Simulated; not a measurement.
# C4H10SSi2 at 2 levels of theory: results, times and hardware

C4H10SSi2 (SMILES C=C1[SiH2]C([SiH3])CS1) has 17 atoms, and is taken here as neutral and with spin multiplicity 1. A run at the r²SCAN-D4/def2-SVP level (160 basis functions) took 4.2 s, on 4 threads of an Arm Neoverse N1. Every run below took under ten seconds.

Neighbour distances include: C–S 1.77 to 1.84 Å, Si–C 1.89 to 1.91 Å, C–C 1.33 to 1.52 Å, Si–H 1.46 to 1.47 Å. Single points, run with an electronic-structure code. Each run used 4 threads of an Arm Neoverse N1.
- r²SCAN-D4 (def2-SVP, 160 functions; no search from other starts): 4.2 s; energy −1135.00175 hartree
- HF (STO-3G, 57 functions): 0.44 s; energy −1119.84443 hartree

No cost ratio is given, since the runs differ in settings.

The r²SCAN-D4/def2-SVP run was launched with `dft run input.yaml --threads 4 --pin off --max-ram 7830MiB --events-out events.jsonl --progress --plain --runs-dir runs`.

Times are wall-clock times, each measured once on a host shared with other jobs, which makes it rough. The times of the program are those of a development build of December 2026. Unless noted, its times include a search for a lower state from other starts. The results hold for the settings shown, and need not be converged.
